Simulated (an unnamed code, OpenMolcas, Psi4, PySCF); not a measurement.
Timings for C3H2O: PBE, CCSD(T) and more

C3H2O (SMILES O=c1cc1) has 6 atoms, and is taken here as neutral and with spin multiplicity 3, which need not be its ground state. A run at the CCSD(T)/def2-SVPD level (99 basis functions) finished in 3.1 min in the unnamed code, on 1 thread of an Arm Neoverse N1.

Neighbour distances: C–O 1.20 Å, C–C 1.34 to 1.42 Å, C–H 1.08 Å. Single points, computed with the unnamed code. Settings: def2-SVPD (99 functions); unrestricted. Each run used 1 thread of an Arm Neoverse N1.

Method   Energy (hartree)  Correlation energy (hartree)  Wall time  Notes
BLYP     −190.32944        –                             20 s
PBE      −190.16301        –                             18 s
r²SCAN   −190.27324        –                             41 s
HF       −189.26937        –                             15 s
B3LYP    −190.37637        –                             21 s
PBE0     −190.16059        –                             20 s
ωB97M-V  −190.30173        –                             2.5 min
B2PLYP   −190.18478        –                             24 s       4 frozen orbitals
MP2      −189.80063        −0.53126                      16 s       4 frozen orbitals
RPA@PBE  −190.09868        −0.87878                      36 s       4 frozen orbitals
CCSD(T)  −189.86386        −0.59449                      3.1 min    4 frozen orbitals

No ratio to PBE is drawn for the higher levels, because of different settings or searches for a lower state. MP2 gives 89 % of the correlation energy of CCSD(T).

The geometry is the same as above. Single points, computed with Psi4 1.11. Settings: def2-SVPD (99 functions); unrestricted.

Method  Energy (hartree)  Correlation energy (hartree)  Dipole (D)  Notes
PBE     −190.16301        –                             1.28
r²SCAN  −190.27325        –                             1.27
HF      −189.26937        –                             0.75
PBE0    −190.16059        –                             1.25        also forces
B2PLYP  −190.18480        –                             –           4 frozen orbitals; density fitting for correlation
MP2     −189.80063        −0.53126                      –           4 frozen orbitals
MP3     −189.82248        −0.55311                      –           4 frozen orbitals
CCSD    −189.83919        −0.56982                      –           4 frozen orbitals

MP2 gives 93 % of the correlation energy of CCSD. The T1 diagnostic reaches 0.051, so coupled cluster is less dependable here than usual.

The geometry is the same as above. Single points, computed with PySCF 2.14.0. Settings: def2-SVPD (99 functions); unrestricted.

Method   Energy (hartree)  Correlation energy (hartree)  Dipole (D)  Notes
PBE      −190.16301        –                             1.28
r²SCAN   −190.27324        –                             1.27
PBE0     −190.16059        –                             1.25
B2PLYP   −190.18478        –                             –           4 frozen orbitals
CCSD(T)  −189.86386        −0.59449                      –           4 frozen orbitals

The geometry is the same as above. Single points, run with OpenMolcas 26.06. Settings: def2-SVPD (99 functions); unrestricted. Each run used 1 thread of an Arm Neoverse V1.

Method  Energy (hartree)  Dipole (D)
PBE     −190.16301        1.28
r²SCAN  −190.27324        1.27
HF      −189.26937        0.75
PBE0    −190.16059        1.25

The CCSD(T) (unnamed code) run was launched with:
    dft run in.yaml --threads 1 --pin off --max-ram 3480MiB --events-out events.jsonl --progress --plain --runs-dir runs

Times are wall-clock times, each measured once on a shared host, where other jobs can slow it. The unnamed code was a development build of December 2026, and later builds may differ in speed. Unless noted, its times include a search for a lower state from other starts. The results hold for the settings shown, and need not be converged.
